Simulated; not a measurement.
# C7H8O: results and run times by method

C7H8O (SMILES CC=C1C=C(C=O)C1) has 16 atoms, and is taken here as neutral and with spin multiplicity 1. A run at the r²SCAN-D4/def2-SVP level (152 basis functions) took 2.3 s, on 4 threads of an Arm Neoverse V1. Every run below took under ten seconds.

Neighbour distances: C–O 1.21 Å, C–C 1.33 to 1.53 Å, C–H 1.07 to 1.11 Å. Single points, computed with an electronic-structure code. Hardware for each run: 4 threads of an Arm Neoverse V1.

| Method | Basis | Energy (hartree) | Wall time | Notes |
| --- | --- | --- | --- | --- |
| r²SCAN-D4 | def2-SVP (152 functions) | −346.24435 | 2.3 s | no search from other starts |
| HF | STO-3G (48 functions) | −340.21135 | 0.24 s |  |

No ratio is drawn from the two times, since the runs differ in settings.

The r²SCAN-D4/def2-SVP run was launched with `dft run input.yaml --threads 4 --pin off --max-ram 8700MiB --events-out events.jsonl --progress --plain --runs-dir runs`.

Times are wall-clock times, each measured once on a host shared with other jobs, which makes it rough. The program was a development build of December 2026, and later builds may differ in speed. Unless noted, its times include a search for a lower state from other starts. Results belong to these settings; their convergence is not shown here.
